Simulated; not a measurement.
# C5H9FO2 at 3 levels of theory: results, times and hardware

C5H9FO2 (SMILES CCC(F)CC(=O)O) has 17 atoms, and is taken here as neutral and with spin multiplicity 1. A run at the CCSD(T)/def2-SVP level (157 basis functions) finished in 16 s, on 4 threads of an Intel Xeon 6975P-C (Granite Rapids). Every run below took under a minute.

Neighbour distances include: C–F 1.40 Å, C–O 1.21 to 1.35 Å, C–C 1.50 to 1.52 Å, O–H 0.97 Å. Single points, computed with an electronic-structure code. Each run used 4 threads of an Intel Xeon 6975P-C (Granite Rapids).

| Method | Basis | Energy (hartree) | Correlation energy (hartree) | Wall time | Notes |
| --- | --- | --- | --- | --- | --- |
| MP2 | def2-TZVPP (374 functions) | −445.51333 | −1.55905 | 6.6 s | 8 frozen orbitals |
| CCSD(T) | def2-SVP (157 functions) | −444.77346 | −1.34098 | 16 s | 8 frozen orbitals |

No ratio is drawn from the two times, since the runs differ in settings.

Another geometry was used too. Neighbour distances include: C–F 1.39 Å, C–O 1.20 to 1.34 Å, C–C 1.51 to 1.53 Å, O–H 0.97 Å. Single point, computed with an electronic-structure code. Settings: def2-SVP (157 functions); no search from other starts. r²SCAN-D4 took 1.0 s on 4 threads of an Intel Xeon 6975P-C (Granite Rapids). Result: energy −445.69808 hartree.

The CCSD(T)/def2-SVP run was launched with `dft run input.yaml --threads 4 --pin off --max-ram 7830MiB --events-out events.jsonl --progress --plain --runs-dir runs`.

Each time is the wall time of a single run on a host shared with other jobs, which makes it rough. The program was a development build of December 2026, and later builds may differ in speed. Unless noted, its times include a search for a lower state from other starts. The results hold for the settings shown, and need not be converged.
